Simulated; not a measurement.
# What PBE and PBE0 cost for C6Si4

C6Si4 has 10 atoms, and is taken here with a charge of −1 and with spin multiplicity 2. A run at the PBE0-D4/def2-SVP level (156 basis functions) took 7.0 s, on 4 threads of an Arm Neoverse V2.

Neighbour distances: Si–Si 2.33 Å, Si–C 1.79 to 1.92 Å, C–C 1.32 to 1.47 Å. Single points, run with an electronic-structure code. Settings: def2-SVP (156 functions); unrestricted; no search from other starts. Hardware for each run: 4 threads of an Arm Neoverse V2.

| Method | Energy (hartree) | Wall time | Notes |
| --- | --- | --- | --- |
| PBE-D4 | −1385.04489 | 3.8 s | started from an earlier run |
| LC-ωPBE | −1385.21342 | 13 s | started from an earlier run |
| PBE0-D4 | −1385.12339 | 7.0 s |  |

No ratio to PBE-D4 is drawn for LC-ωPBE or PBE0-D4, because of different settings or a start from an earlier run. The highest filled level lies above zero in at least one run, where the extra charge is then held only by the finite basis.

The PBE0-D4 run was launched with `dft run in.yaml --threads 4 --pin off --events-out ev --progress --plain --max-ram 4787MiB`.

Each time is the wall time of a single run on a host shared with other jobs, which makes it rough. The times of the program are those of a development build of December 2026. The results hold for the settings shown, and need not be converged.
